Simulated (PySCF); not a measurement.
# What BLYP and PBE0 cost for AcH10O5

AcH10O5 has 16 atoms, and is taken here with a charge of +3 and with spin multiplicity 1. A run at the PBE0 level (207 basis functions) needed 27 s in PySCF, on 4 threads of an Arm Neoverse V1, building on an earlier run.

Neighbour distances: Ac–O 2.55 to 2.57 Å, O–H 0.98 Å. Single points with forces, computed with PySCF 2.14.0. Settings: Ac Stuttgart RSC 1997 with ECP60, O def2-SVP, H def2-SVP (207 functions); density fitting; started from an earlier run. Hardware for each run: 4 threads of an Arm Neoverse V1.

| Method | Energy (hartree) | HOMO–LUMO gap (eV) | Wall time |
| --- | --- | --- | --- |
| BLYP | −756.50068 | 6.79 | 20 s |
| revPBE | −756.56922 | 6.96 | 21 s |
| TPSS | −756.52610 | 7.24 | 36 s |
| PBE0 | −756.21845 | 9.65 | 27 s |

No ratio to BLYP is drawn for TPSS or PBE0, because of a start from an earlier run.

The PBE0 run was launched with `OMP_NUM_THREADS=4 python run.py`.

Times are wall-clock times, each measured once on a shared host, where other jobs can slow it. The results hold for the settings shown, and need not be converged.
